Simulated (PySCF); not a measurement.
# C5H4N: results and run times by method

C5H4N (SMILES C1=C[CH-]C=CN=1) has 10 atoms, and is taken here with a charge of −1 and with spin multiplicity 1. A run at the PBE0-D3(BJ)/ma-def2-TZVP level (234 basis functions) took 8.4 s in PySCF, on 1 thread of an AMD EPYC 7B13 (Zen 3). Every run below took under a minute.

Neighbour distances: C–N 1.33 to 1.38 Å, C–C 1.39 to 1.43 Å, C–H 1.10 Å. Single points, computed with PySCF 2.14.0 (with in-house routines). Settings: ma-def2-TZVP (234 functions); density fitting. Hardware for each run: 1 thread of an AMD EPYC 7B13 (Zen 3).

| Method | Energy (hartree) | HOMO–LUMO gap (eV) | Wall time |
| --- | --- | --- | --- |
| BP86-D3(BJ) | −247.73873 | 1.16 | 25 s |
| PBE-D3(BJ) | −247.41974 | 0.88 | 25 s |
| M06-L | −247.67666 | 1.20 | 36 s |
| PBE0-D3(BJ) | −247.42859 | 2.48 | 8.4 s |

At the same numerical settings on the same kind of machine, PBE0-D3(BJ) took about 0.34 times as long as PBE-D3(BJ). A ratio under one can come from fewer iterations or a quieter host. No ratio to PBE-D3(BJ) is drawn for M06-L, since the runs differ in settings. The highest filled level lies above zero in at least one run, where the extra charge is then held only by the finite basis.

Each time is the wall time of a single run on a shared host, where other jobs can slow it. Results belong to these settings; their convergence is not shown here.
